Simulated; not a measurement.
# Mn3Sb: results and run times by method

The system is a crystal of composition Mn3Sb. A relaxation of cell and atoms at the r²SCAN level (8 atoms, 6×6×4 k mesh) finished in 3.7 min, on 4 threads of an Intel Xeon Platinum 8259CL (Cascade Lake).

Starting cell: 8 atoms, space group P6_3/mmc, edges of 5.414, 5.414 and 4.345 Å, angles of 90°, 90° and 120°, 13.79 Å³ per atom. Relaxations of cell and atoms, computed with an electronic-structure code. Further output: populations. Settings: spin-polarised.

| Method | Basis | k mesh | Relaxed volume (Å³/atom) | Gap (eV) | Net moment (μB) | Wall time | Hardware |
| --- | --- | --- | --- | --- | --- | --- | --- |
| PBE | PAW, 420 eV | 12×12×10 | 13.73 | none | 10.41 | 12 min | 1 thread, Arm Neoverse V2 |
| r²SCAN | PAW, 500 eV | 6×6×4 | 16.44 | none | 22.42 | 3.7 min | 4 threads, Intel Xeon Platinum 8259CL (Cascade Lake) |

No ratio is drawn from the two times, since the runs differ in hardware and settings.

The r²SCAN run was launched with `dft run input.yaml --threads 4 --pin off --max-ram 10240MiB --backend cpu --events-out ev --progress --plain --runs-dir out`.

Each time is the wall time of a single run on a shared host, where other jobs can slow it. The times of the program are those of a development build of December 2026. With spin, its times can include a search for a lower state. Some runs may not have reached the lowest state. Results belong to these settings; their convergence is not shown here.
